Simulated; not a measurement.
# Timings for CH5AlBCaCl: HF and r²SCAN

CH5AlBCaCl has 10 atoms, and is taken here as neutral and with spin multiplicity 1. A run at the r²SCAN-D4/def2-SVP level (113 basis functions) finished in 3.3 s, on 2 threads of an Arm Neoverse V1. Every run below took under ten seconds.

Neighbour distances include: Ca–Cl 2.81 Å, Ca–Al 2.95 Å, Al–Cl 2.09 Å, Ca–C 3.06 Å. Single points, computed with an electronic-structure code. Each run used 2 threads of an Arm Neoverse V1.

| Method | Basis | Energy (hartree) | Wall time | Notes |
| --- | --- | --- | --- | --- |
| r²SCAN-D4 | def2-SVP (113 functions) | −1445.71570 | 3.3 s | no search from other starts |
| HF | STO-3G (46 functions) | −1428.23592 | 0.26 s |  |

No cost ratio is given, since the runs differ in settings.

The r²SCAN-D4/def2-SVP run was launched with `dft run input.yaml --threads 2 --pin off --max-ram 4350MiB --events-out events.jsonl --progress --plain --runs-dir runs`.

Each time is the wall time of a single run on a shared host, where other jobs can slow it. The times of the program are those of a development build of December 2026. Unless noted, its times include a search for a lower state from other starts. The results hold for the settings shown, and need not be converged.
